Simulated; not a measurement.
# How long does r²SCAN take for CH7MgNSi?

CH7MgNSi has 11 atoms, and is taken here as neutral and with spin multiplicity 1. A run at the r²SCAN-D4/def2-SVP level (99 basis functions) finished in 2.0 s, on 2 threads of an Arm Neoverse V1.

Neighbour distances include: Mg–Si 3.11 Å, Si–N 1.70 Å, Mg–C 2.12 Å, C–N 1.46 Å. Single points, run with an electronic-structure code. Each run used 2 threads of an Arm Neoverse V1.

| Method | Basis | Energy (hartree) | Wall time | Notes |
| --- | --- | --- | --- | --- |
| r²SCAN-D4 | def2-SVP (99 functions) | −586.24428 | 2.0 s | no search from other starts |
| HF | STO-3G (35 functions) | −577.89110 | 0.14 s |  |

No cost ratio is given, since the runs differ in settings.

The r²SCAN-D4/def2-SVP run was launched with `dft run input.yaml --threads 2 --pin off --max-ram 4350MiB --events-out events.jsonl --progress --plain --runs-dir runs`.

Times are wall-clock times, each measured once on a shared host, where other jobs can slow it. The times of the program are those of a development build of December 2026. Unless noted, its times include a search for a lower state from other starts. The results hold for the settings shown, and need not be converged.
